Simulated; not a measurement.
# How long does CCSD(T) take for SnN2H4Cl2?

SnN2H4Cl2 (SMILES N[NH][SnH]([Cl])[Cl]) has 9 atoms, and is taken here as neutral and with spin multiplicity 1. A run at the CCSD(T)/def2-SVP level (110 basis functions) took 17 s, on 2 threads of an Arm Neoverse V1. Every run below took under a minute.

Neighbour distances include: Sn–Cl 2.34 to 2.36 Å, Sn–N 2.03 Å, N–N 1.39 Å, Sn–H 1.71 Å. Single points, computed with an electronic-structure code. Settings: core potential. Each run used 2 threads of an Arm Neoverse V1.

| Method | Basis | Energy (hartree) | Correlation energy (hartree) | Wall time | Notes |
| --- | --- | --- | --- | --- | --- |
| MP2 | def2-TZVPP (252 functions) | −1244.82495 | −1.12235 | 8.1 s | 16 frozen orbitals |
| CCSD(T) | def2-SVP (110 functions) | −1244.02107 | −0.78121 | 17 s | 16 frozen orbitals |

No ratio is drawn from the two times, since the runs differ in settings.

Another geometry was used too. Neighbour distances include: Sn–Cl 2.38 to 2.41 Å, Sn–N 2.39 Å, N–N 1.32 Å, Sn–H 1.94 Å. Single point, computed with an electronic-structure code. Settings: def2-SVP (110 functions); no search from other starts; core potential. r²SCAN-D4 took 3.3 s on 2 threads of an Arm Neoverse V1. Result: energy −1246.22025 hartree, HOMO–LUMO gap 2.24 eV.

The CCSD(T)/def2-SVP run was launched with `dft run input.yaml --threads 2 --pin off --max-ram 5220MiB --events-out events.jsonl --progress --plain --runs-dir runs`.

Times are wall-clock times, each measured once on a host shared with other jobs, which makes it rough. The times of the program are those of a development build of December 2026. Unless noted, its times include a search for a lower state from other starts. Results belong to these settings; their convergence is not shown here.
